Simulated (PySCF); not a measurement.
How long does B3LYP take for C6H10GeO2?

C6H10GeO2 (SMILES CC(=O)OC=CC=[CH][GeH3]) has 19 atoms, and is taken here as neutral and with spin multiplicity 1. An NMR calculation at the B3LYP/6-31G* level (164 basis functions) took 28 s in PySCF, on 1 thread of an Arm Neoverse V2. Every run below took under a minute.

Neighbour distances include: Ge–C 1.94 Å, C–O 1.20 to 1.37 Å, C–C 1.34 to 1.50 Å, Ge–H 1.49 to 1.50 Å. NMR calculations, run with PySCF 2.14.0 (with in-house routines). Settings: density fitting. Hardware for each run: 1 thread of an Arm Neoverse V2.

Method   Basis                    Mean C shielding (ppm)  Mean H shielding (ppm)  HOMO–LUMO gap (eV)  Wall time
HCTH407  cc-pVDZ (189 functions)  83.5                    27.31                   3.54                36 s
B3LYP    6-31G* (164 functions)   81.4                    28.16                   5.02                28 s

No ratio is drawn from the two times, since the runs differ in settings.

Times are wall-clock times, each measured once on a shared host, where other jobs can slow it. The results hold for the settings shown, and need not be converged.
